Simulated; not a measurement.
# C16H10 at 2 levels of theory: results, times and hardware

C16H10 has 26 atoms, and is taken here with a charge of +1 and with spin multiplicity 2. A run at the PBE0-D4/def2-SVP level (274 basis functions) finished in 55 s, on 4 threads of an Arm Neoverse V2.

Neighbour distances: C–C 1.37 to 1.44 Å, C–H 1.10 Å. Single points, computed with an electronic-structure code. Settings: def2-SVP (274 functions); unrestricted; no search from other starts. Each run used 4 threads of an Arm Neoverse V2.
- PBE-D4 (started from an earlier run): 12 s; energy −614.24462 hartree
- PBE0-D4: 55 s; energy −614.28478 hartree

No ratio is drawn from the two times, since the runs differ in settings.

The PBE0-D4 run was launched with `dft run in.yaml --threads 4 --pin off --events-out ev --progress --plain --max-ram 6963MiB`.

Times are wall-clock times, each measured once on a host shared with other jobs, which makes it rough. The program was a development build of December 2026, and later builds may differ in speed. Results belong to these settings; their convergence is not shown here.
